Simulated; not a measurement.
# Timings for GaSnN2H7: ωB97M-V, PBE0 and more

GaSnN2H7 has 11 atoms, and is taken here with a charge of +1 and with spin multiplicity 2. A run at the PBE0-D4/def2-TZVPP level (258 basis functions) needed 11 s, on 4 threads of an Arm Neoverse V1. Every run below took under a minute.

Neighbour distances include: Sn–N 2.02 Å, Ga–N 1.82 to 1.83 Å, Sn–H 1.71 Å, Ga–H 1.56 Å. Single points, computed with an electronic-structure code. Settings: core potential. Hardware for each run: 4 threads of an Arm Neoverse V1.

| Method | Basis | Energy (hartree) | Wall time | Notes |
| --- | --- | --- | --- | --- |
| BHLYP | def2-TZVP (202 functions) | −2252.45205 | 13 s | unrestricted; also forces |
| PBE0-D4 | def2-TZVPP (258 functions) | −2252.24959 | 11 s | unrestricted |
| ωB97M-V | def2-SVP (121 functions) | −2252.00432 | 16 s | restricted open-shell; also forces |

No ratio to BHLYP/def2-TZVP is drawn for PBE0-D4/def2-TZVPP or ωB97M-V/def2-SVP, since the runs differ in settings.

The PBE0-D4/def2-TZVPP run was launched with `dft run in.yaml --threads 4 --pin off --events-out ev --progress --plain --max-ram 10444MiB`.

Times are wall-clock times, each measured once on a shared host, where other jobs can slow it. The program was a development build of December 2026, and later builds may differ in speed. Unless noted, its times include a search for a lower state from other starts. Results belong to these settings; their convergence is not shown here.
